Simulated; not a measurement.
# C42H34Si2: results and run times by method

C42H34Si2 (SMILES C[Si](C)(C)C#CC#Cc1ccc(C#Cc2ccc(C#Cc3ccc(C#Cc4ccc(C#C[Si](C)(C)C)cc4)cc3)cc2)cc1) has 78 atoms, and is taken here as neutral and with spin multiplicity 3, which need not be its ground state. A run at the PBE0-D4/def2-TZVP level (1580 basis functions) needed 68 s, on one NVIDIA H100 GPU and 5 threads of an AMD EPYC 7R13 (Zen 3). Every run below took under five minutes.

Neighbour distances: Si–C 1.85 to 1.89 Å, C–C 1.23 to 1.42 Å, C–H 1.10 to 1.11 Å. Single points, run with an electronic-structure code. Settings: def2-TZVP (1580 functions); unrestricted; no search from other starts; density fitting. Each one ran with one NVIDIA H100 GPU and 5 threads of an AMD EPYC 7R13 (Zen 3).

| Method | Energy (hartree) | Wall time | Notes |
| --- | --- | --- | --- |
| PBE-D4 | −2197.94160 | 31 s | started from an earlier run |
| PBE0-D4 | −2198.09058 | 68 s |  |

No cost ratio is given, since the runs differ in settings.

The PBE0-D4 run was launched with `dft run in.yaml --threads 5 --pin off --events-out ev --progress --plain --max-ram 66560MiB --backend cuda --devices 0, --max-vram 37GiB`.

Each time is the wall time of a single run on a host shared with other jobs, which makes it rough. Other jobs may have used the GPU too. The program was a development build of December 2026, and later builds may differ in speed. The results hold for the settings shown, and need not be converged.
